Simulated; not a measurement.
# What HF and r²SCAN cost for C4H8OS2Si

C4H8OS2Si (SMILES C=C[SiH](S)OC(C)=S) has 16 atoms, and is taken here as neutral and with spin multiplicity 1. A run at the r²SCAN-D4/def2-SVP level (164 basis functions) took 2.2 s, on 4 threads of an Arm Neoverse V2. Every run below took under ten seconds.

Neighbour distances include: Si–S 2.14 Å, C–S 1.62 Å, Si–O 1.64 Å, Si–C 1.88 Å. Single points, computed with an electronic-structure code. Hardware for each run: 4 threads of an Arm Neoverse V2.
- r²SCAN-D4 (def2-SVP, 164 functions; no search from other starts): 2.2 s; energy −1317.65222 hartree
- HF (STO-3G, 60 functions): 0.24 s; energy −1300.05581 hartree

No cost ratio is given, since the runs differ in settings.

The r²SCAN-D4/def2-SVP run was launched with `dft run input.yaml --threads 4 --pin off --max-ram 7830MiB --events-out events.jsonl --progress --plain --runs-dir runs`.

Times are wall-clock times, each measured once on a host shared with other jobs, which makes it rough. The times of the program are those of a development build of December 2026. Unless noted, its times include a search for a lower state from other starts. The results hold for the settings shown, and need not be converged.
